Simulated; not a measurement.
# What PBE and CCSD(T) cost for C2H5AlF

C2H5AlF has 9 atoms, and is taken here with a charge of +1 and with spin multiplicity 1. A run at the CCSD(T)/def2-TZVPP level (205 basis functions) took 78 s, on 2 threads of an Arm Neoverse V2.

Neighbour distances: Al–F 1.85 Å, Al–C 1.87 Å, C–F 1.49 Å, C–H 1.08 to 1.10 Å. Single points, computed with an electronic-structure code. Settings: def2-TZVPP (205 functions). Each run used 2 threads of an Arm Neoverse V2.
- PBE-D4: 2.3 s; energy −420.86899 hartree
- r²SCAN-D4: 4.8 s; energy −421.08496 hartree
- B3LYP-D4: 2.6 s; energy −421.24574 hartree
- PBE0-D4: 3.0 s; energy −420.89437 hartree, HOMO–LUMO gap 2.85 eV
- ωB97M-V: 10 s; energy −421.11498 hartree
- CCSD(T) (8 frozen orbitals): 78 s; energy −420.45299 hartree, correlation energy −0.71746 hartree

On like hardware and at like settings, r²SCAN-D4 took about 2.1 times as long as PBE-D4, ωB97M-V about 4.4 times and CCSD(T) about 35 times.

The CCSD(T) run was launched with `dft run in.yaml --threads 2 --pin off --events-out ev --progress --plain --max-ram 4352MiB`.

Each time is the wall time of a single run on a host shared with other jobs, which makes it rough. The program was a development build of December 2026, and later builds may differ in speed. Unless noted, its times include a search for a lower state from other starts. The results hold for the settings shown, and need not be converged.
